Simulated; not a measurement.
# How long does PBE0 take for C4H5ClN2Si?

C4H5ClN2Si (SMILES [SiH3]c1cncnc1Cl) has 13 atoms, and is taken here as neutral and with spin multiplicity 3, which need not be its ground state. A run at the PBE0/def2-SVPD level (211 basis functions) needed 83 s, on 2 threads of an Arm Neoverse V1.

Neighbour distances include: C–Cl 1.74 Å, Si–C 1.88 Å, C–N 1.31 to 1.33 Å, C–C 1.40 Å. Single point, computed with an electronic-structure code. Settings: def2-SVPD (211 functions); unrestricted. PBE0 took 83 s on 2 threads of an Arm Neoverse V1. Result: energy −1013.48315 hartree.

Another geometry was used too. Neighbour distances include: C–Cl 1.72 Å, Si–C 1.89 Å, C–N 1.32 Å, C–C 1.39 Å. Single point, run with an electronic-structure code. Settings: def2-SVP (145 functions); unrestricted; no search from other starts. r²SCAN-D4 took 16 s on 2 threads of an Arm Neoverse V1. Result: energy −1013.84503 hartree.

The PBE0/def2-SVPD run was launched with `dft run input.yaml --threads 2 --pin off --max-ram 5220MiB --events-out events.jsonl --progress --plain --runs-dir runs`.

Times are wall-clock times, each measured once on a host shared with other jobs, which makes it rough. The program was a development build of December 2026, and later builds may differ in speed. Unless noted, its times include a search for a lower state from other starts. The results hold for the settings shown, and need not be converged.
